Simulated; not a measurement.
GeH4SO: results and run times by method

GeH4SO has 7 atoms, and is taken here as neutral and with spin multiplicity 1. A run at the CCSD(T)/def2-TZVPP level (177 basis functions) needed 57 s, on 2 threads of an Arm Neoverse V1.

Neighbour distances: Ge–S 2.21 Å, Ge–H 1.61 Å, S–H 1.35 Å, O–H 0.96 Å. No bond of normal length joins H2O and GeH2S, which come within 2.01 Å. Single points, computed with an electronic-structure code. Settings: def2-TZVPP (177 functions). Each run used 2 threads of an Arm Neoverse V1.

Method     Energy (hartree)  Correlation energy (hartree)  HOMO–LUMO gap (eV)  Wall time  Notes
PBE-D4     −2552.31673       –                             –                   1.8 s
r²SCAN-D4  −2552.80184       –                             –                   3.9 s
B3LYP-D4   −2552.95852       –                             –                   2.9 s
PBE0-D4    −2552.39769       –                             4.56                2.9 s
ωB97M-V    −2552.70782       –                             –                   9.0 s
CCSD(T)    −2550.87588       −0.73767                      –                   57 s       15 frozen orbitals

On like hardware and at like settings, r²SCAN-D4 took about 2.1 times as long as PBE-D4, ωB97M-V about 5.0 times and CCSD(T) about 32 times.

The CCSD(T) run was launched with:
    dft run in.yaml --threads 2 --pin off --events-out ev --progress --plain --max-ram 4352MiB

Each time is the wall time of a single run on a shared host, where other jobs can slow it. The times of the program are those of a development build of December 2026. Unless noted, its times include a search for a lower state from other starts. Results belong to these settings; their convergence is not shown here.
